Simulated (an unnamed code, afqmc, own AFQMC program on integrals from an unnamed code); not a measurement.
# ScSiH3OCl at 8 levels of theory: results, times and hardware

ScSiH3OCl has 7 atoms, and is taken here as neutral and with spin multiplicity 2. A run at the CCSD(T)/def2-QZVPP level (380 basis functions) finished in 3.0 min in the unnamed code, on one NVIDIA H100 GPU and 1 thread of an AMD EPYC 7R13 (Zen 3).

Neighbour distances include: Sc–Cl 2.28 Å, Sc–Si 3.50 Å, Sc–O 1.85 Å, Si–O 1.66 Å. Single points, computed with the unnamed code. Settings: unrestricted. Each run used one NVIDIA H100 GPU and 1 thread of an AMD EPYC 7R13 (Zen 3).

| Method | Basis | Energy (hartree) | Correlation energy (hartree) | Wall time | Notes |
| --- | --- | --- | --- | --- | --- |
| PBE | def2-TZVP (168 functions) | −1586.99061 | – | 3.4 s |  |
| r²SCAN | def2-TZVP (168 functions) | −1587.51099 | – | 4.6 s |  |
| B3LYP | def2-TZVP (168 functions) | −1587.69586 | – | 3.2 s |  |
| PBE0 | def2-TZVP (168 functions) | −1587.08721 | – | 3.9 s |  |
| ωB97M-V | def2-TZVP (168 functions) | −1587.51797 | – | 10 s |  |
| B2PLYP | def2-TZVP (168 functions) | −1587.10432 | – | 4.3 s | 20 frozen orbitals |
| CCSD(T) | def2-TZVPP (221 functions) | −1585.72369 | −0.67033 | 16 s | 20 frozen orbitals |
| CCSD(T) | def2-QZVPP (380 functions) | −1585.81190 | −0.71889 | 3.0 min | 20 frozen orbitals |

No ratio to PBE/def2-TZVP is drawn for the higher levels, because of different settings or searches for a lower state.

The geometry is the same as above. Single point, run with afqmc (an in-house AFQMC program). Settings: def2-SVP (96 functions); unrestricted; 23 correlated electrons; integrals made beforehand; AFQMC/CISD (phaseless, with the CISD trial state; statistical error 0.28 millihartree). Result: energy −1585.10770 hartree.

The CCSD(T)/def2-QZVPP run was launched with `dft run in.yaml --threads 1 --pin off --events-out ev --progress --plain --max-ram 15360MiB --backend cuda --devices 0, --max-vram 18GiB`.

Times are wall-clock times, each measured once on a host shared with other jobs, which makes it rough. Other jobs may have used the GPU too. The times of the unnamed code are those of a development build of December 2026. Unless noted, its times include a search for a lower state from other starts. The results hold for the settings shown, and need not be converged.
